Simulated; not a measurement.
# The cost of calculations on Si48C47

The system is a supercell of composition Si48C47 with a charge of +4 per cell. A run at the HSE06 level (95 atoms, 1×1×1 shifted k mesh) took 15 s, on one NVIDIA GB200 GPU and 8 threads of an Arm Neoverse V2.

Cell: 95 atoms, edges of 9.234, 10.663 and 10.076 Å, angles of 90°, 10.44 Å³ per atom. Single point with forces, populations and analysis of states, computed with an electronic-structure code. Settings: plane waves to 420 eV with PAW; a 1×1×1 shifted k mesh; no spin polarisation; symmetry off. HSE06 took 15 s on one NVIDIA GB200 GPU and 8 threads of an Arm Neoverse V2. Result: largest force 0.238 eV/Å.

At one k point in this cell, the results of HSE06 may be off.

Starting cell: 95 atoms, edges of 9.234, 10.663 and 10.076 Å, angles of 90°, 10.44 Å³ per atom. Its atoms' positions may differ from those above. Relaxation of the atoms, run with an electronic-structure code. Further output: populations. Settings: plane waves to 420 eV with PAW; a 1×1×1 shifted k mesh; no spin polarisation; symmetry off. PBEsol took 3.3 s on one NVIDIA GB200 GPU and 8 threads of an Arm Neoverse V2. Result: gap 0.22 eV.

The HSE06 run was launched with `dft run in.yaml --threads 8 --pin off --max-ram 118750MiB --runs-dir r --events-out ev --progress --plain --backend cuda --devices 0, --max-vram 170GiB`.

Each time is the wall time of a single run on a shared host, where other jobs can slow it. Other jobs may have used the GPU too. The program was a development build of December 2026, and later builds may differ in speed. Gaps lie between the cell's highest filled and lowest empty level on the k mesh. The results hold for the settings shown, and need not be converged.
